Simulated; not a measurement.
# C4H10S2 at 7 levels of theory: results, times and hardware

C4H10S2 has 16 atoms, and is taken here with a charge of +1 and with spin multiplicity 2. A run at the B3LYP/6-31G* level (118 basis functions) finished in 39 s, on 1 thread of an Intel Xeon 6975P-C (Granite Rapids). Every run below took under five minutes.

Neighbour distances: C–S 1.81 Å, C–C 1.52 Å, S–H 1.34 Å, C–H 1.09 to 1.10 Å. Single points, computed with an electronic-structure code. Settings: unrestricted.

| Method | Basis | Energy (hartree) | Correlation energy (hartree) | Wall time | Hardware | Notes |
| --- | --- | --- | --- | --- | --- | --- |
| SVWN5 | def2-mTZVP (150 functions) | −950.33832 | – | 8.4 s | 1 thread, Intel Xeon Platinum 8488C (Sapphire Rapids) |  |
| HF | STO-3G (48 functions) | −941.59023 | – | 1.6 s | 1 thread, Intel Xeon 6975P-C (Granite Rapids) |  |
| B3LYP | 6-31G* (118 functions) | −954.51024 | – | 39 s | 1 thread, Intel Xeon 6975P-C (Granite Rapids) |  |
| MP2 | STO-3G (48 functions) | −941.84606 | −0.25587 | 1.3 s | 1 thread, Intel Xeon Platinum 8488C (Sapphire Rapids) | 14 frozen orbitals |
| CCSD | STO-3G (48 functions) | −941.93039 | −0.34019 | 2.6 s | 1 thread, Intel Xeon Platinum 8488C (Sapphire Rapids) | 14 frozen orbitals |
| CCSD(T) | STO-3G (48 functions) | −941.93289 | −0.34269 | 2.9 s | 1 thread, Intel Xeon Platinum 8488C (Sapphire Rapids) | 14 frozen orbitals |
| CCSDT | STO-3G (48 functions) | −941.93349 | −0.34326 | 1.9 min | 1 thread, Intel Xeon Platinum 8488C (Sapphire Rapids) | 14 frozen orbitals |

No ratio to SVWN5/def2-mTZVP is drawn for the higher levels, since the runs differ in hardware or settings. MP2/STO-3G gives 75 % of the correlation energy of CCSD(T)/STO-3G.

The B3LYP/6-31G* run was launched with `dft run job.yaml --threads 1 --pin off --max-ram 3480MiB --events-out events.jsonl --progress --plain --runs-dir runs`.

Each time is the wall time of a single run on a host shared with other jobs, which makes it rough. The program was a development build of December 2026, and later builds may differ in speed. Unless noted, its times include a search for a lower state from other starts. The results hold for the settings shown, and need not be converged.
